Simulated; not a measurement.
What r²SCAN and CCSD(T) cost for C3H5NOS

C3H5NOS (SMILES C=C(S)NC=O) has 11 atoms, and is taken here as neutral and with spin multiplicity 1. A run at the CCSD(T)/def2-SVP level (113 basis functions) took 11 s, on 2 threads of an Intel Xeon Platinum 8375C (Ice Lake). Every run below took under a minute.

Neighbour distances include: C–S 1.77 Å, C–O 1.23 Å, C–N 1.37 to 1.41 Å, C–C 1.36 Å. Single points, computed with an electronic-structure code. Each run used 2 threads of an Intel Xeon Platinum 8375C (Ice Lake).

Method   Basis                       Energy (hartree)  Correlation energy (hartree)  Wall time  Notes
MP2      def2-TZVPP (267 functions)  −644.53494        −1.09938                      9.3 s      10 frozen orbitals
CCSD(T)  def2-SVP (113 functions)    −643.97157        −0.95752                      11 s       10 frozen orbitals

No ratio is drawn from the two times, since the runs differ in settings.

Another geometry was used too. Neighbour distances include: C–S 1.78 Å, C–O 1.20 Å, C–N 1.36 to 1.40 Å, C–C 1.33 Å. Single point, computed with an electronic-structure code. Settings: def2-SVP (113 functions); no search from other starts. r²SCAN-D4 took 1.9 s on 2 threads of an Intel Xeon Platinum 8375C (Ice Lake). Result: energy −645.00624 hartree, HOMO–LUMO gap 4.43 eV.

The CCSD(T)/def2-SVP run was launched with:
    dft run input.yaml --threads 2 --pin off --max-ram 5220MiB --events-out events.jsonl --progress --plain --runs-dir runs

Times are wall-clock times, each measured once on a host shared with other jobs, which makes it rough. The program was a development build of December 2026, and later builds may differ in speed. Unless noted, its times include a search for a lower state from other starts. Results belong to these settings; their convergence is not shown here.
